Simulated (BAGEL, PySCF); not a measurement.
The cost of calculations on C4H2O2

C4H2O2 has 8 atoms, and is taken here with a charge of +1 and with spin multiplicity 2. A run at the ωB97X-D3(BJ)/ma-def2-TZVP level (222 basis functions) took 22 s in PySCF, on 1 thread of an Arm Neoverse V1.

Neighbour distances: C–O 1.19 Å, C–C 1.36 to 1.57 Å, C–H 1.09 Å. Single point, computed with PySCF 2.14.0 (with in-house routines). Settings: ma-def2-TZVP (222 functions); unrestricted; density fitting. ωB97X-D3(BJ) took 22 s on 1 thread of an Arm Neoverse V1. Result: energy −303.84492 hartree.

Another geometry was used too. Neighbour distances: C–O 1.19 Å, C–C 1.35 to 1.55 Å, C–H 1.07 Å. Single point, run with BAGEL 1.2.2. Settings: cc-pVDZ (94 functions); restricted open-shell; density fitting with qzvpp-jkfit. HF took 4.2 s on 1 thread of an Arm Neoverse V2. Result: energy −301.95453 hartree.

Each time is the wall time of a single run on a host shared with other jobs, which makes it rough. The results hold for the settings shown, and need not be converged.
